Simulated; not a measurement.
# The cost of calculations on Ru14Al

The system is a supercell of composition Ru14Al. A run at the r²SCAN level (15 atoms, 4×4×2 k mesh) needed 19 s, on 8 threads of an Arm Neoverse V2. Every run below took under a minute.

Cell: 15 atoms, edges of 5.445, 5.445 and 8.574 Å, angles of 90°, 90° and 120°, 14.68 Å³ per atom. Single points with forces, computed with an electronic-structure code. Settings: a 4×4×2 k mesh; no spin polarisation. Hardware for each run: 8 threads of an Arm Neoverse V2.

| Method | Basis | Gap (eV) | Largest force (eV/Å) | Wall time |
| --- | --- | --- | --- | --- |
| LDA | PAW (an earlier set), 420 eV | none | 0.167 | 7.8 s |
| PBEsol | PAW (an earlier set), 420 eV | none | 0.116 | 7.7 s |
| r²SCAN | PAW (an earlier set), 500 eV | none | 0.085 | 19 s |

No ratio to LDA is drawn for r²SCAN, since the runs differ in settings.

The r²SCAN run was launched with `dft run input.yaml --threads 8 --pin off --max-ram 19783MiB --backend cpu --events-out ev --progress --plain --runs-dir out`.

Times are wall-clock times, each measured once on a shared host, where other jobs can slow it. The times of the program are those of a development build of December 2026. The results hold for the settings shown, and need not be converged.
